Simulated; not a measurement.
# C2H4FI: results and run times by method

C2H4FI (SMILES CC(F)I) has 8 atoms, and is taken here as neutral and with spin multiplicity 3, which need not be its ground state. A run at the PBE0/def2-TZVPD level (209 basis functions) finished in 52 s, on 1 thread of an Intel Xeon Platinum 8259CL (Cascade Lake). Every run below took under a minute.

Neighbour distances: C–I 2.19 Å, C–F 1.35 Å, C–C 1.50 Å, C–H 1.10 Å. Single point, computed with an electronic-structure code. Settings: def2-TZVPD (209 functions); unrestricted; core potential. PBE0 took 52 s on 1 thread of an Intel Xeon Platinum 8259CL (Cascade Lake). Result: energy −475.90883 hartree.

Another geometry was used too. Neighbour distances: C–I 2.18 Å, C–F 1.36 Å, C–C 1.51 Å, C–H 1.09 Å. Single point, run with an electronic-structure code. Settings: def2-SVP (88 functions); unrestricted; no search from other starts; core potential. r²SCAN-D4 took 8.1 s on 1 thread of an Intel Xeon Platinum 8259CL (Cascade Lake). Result: energy −475.88166 hartree.

The PBE0/def2-TZVPD run was launched with `dft run input.yaml --threads 1 --pin off --max-ram 2610MiB --events-out events.jsonl --progress --plain --runs-dir runs`.

Each time is the wall time of a single run on a host shared with other jobs, which makes it rough. The times of the program are those of a development build of December 2026. Unless noted, its times include a search for a lower state from other starts. Results belong to these settings; their convergence is not shown here.
